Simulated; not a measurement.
# What PBE and B2PLYP cost for C10H12B2

C10H12B2 has 24 atoms, and is taken here with a charge of −1 and with spin multiplicity 2. A run at the B2PLYP/def2-TZVP level (444 basis functions) took 75 s, on 4 threads of an Arm Neoverse V1, building on an earlier run. Every run below took under five minutes.

Neighbour distances: C–C 1.36 to 1.48 Å, B–C 1.56 to 1.63 Å, C–H 1.09 to 1.11 Å. Single points, computed with an electronic-structure code. Settings: def2-TZVP (444 functions); unrestricted; no search from other starts. Each run used 4 threads of an Arm Neoverse V1.

| Method | Energy (hartree) | Wall time | Notes |
| --- | --- | --- | --- |
| PBE-D4 | −437.54352 | 20 s | started from an earlier run |
| PBE0-D4 | −437.59233 | 63 s |  |
| B2PLYP | −437.69095 | 75 s | 12 frozen orbitals; started from an earlier run |

No ratio to PBE-D4 is drawn for PBE0-D4 or B2PLYP, because of different settings or a start from an earlier run. The highest filled level lies above zero in at least one run, where the extra charge is then held only by the finite basis. ⟨S²⟩ of the unrestricted determinant reaches 0.92, against 0.75 for a pure spin state.

The B2PLYP run was launched with `dft run in.yaml --threads 4 --pin off --events-out ev --progress --plain --max-ram 6963MiB`.

Each time is the wall time of a single run on a host shared with other jobs, which makes it rough. The times of the program are those of a development build of December 2026. Results belong to these settings; their convergence is not shown here.
